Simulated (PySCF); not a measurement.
# Pm2O3: results and run times by method

Pm2O3 has 5 atoms, and is taken here as neutral and with spin multiplicity 1. A run at the CAM-B3LYP level (108 basis functions) finished in 10 s in PySCF, on 2 threads of an Arm Neoverse V2, building on an earlier run. Every run below took under a minute.

Neighbour distances: Pm–Pm 4.22 Å, Pm–O 1.90 to 2.14 Å. Single points with forces, run with PySCF 2.14.0. Settings: Pm lcecp-1-SVP with ECP50, O def2-SVP (108 functions); density fitting; 4 f electrons in the core, outside the multiplicity; started from an earlier run. Each run used 2 threads of an Arm Neoverse V2.

| Method | Energy (hartree) | HOMO–LUMO gap (eV) | Dipole (D) | Wall time |
| --- | --- | --- | --- | --- |
| TPSS | −293.90777 | 1.97 | 12.08 | 11 s |
| HF | −291.82750 | 8.58 | 15.79 | 4.8 s |
| CAM-B3LYP | −293.70254 | 5.52 | 13.43 | 10 s |
| TPSSh | −293.85355 | 2.69 | 12.55 | 10 s |

No ratio to TPSS is drawn for CAM-B3LYP or TPSSh, because of a start from an earlier run.

The CAM-B3LYP run was launched with `OMP_NUM_THREADS=2 python run.py`.

Each time is the wall time of a single run on a shared host, where other jobs can slow it. Results belong to these settings; their convergence is not shown here.
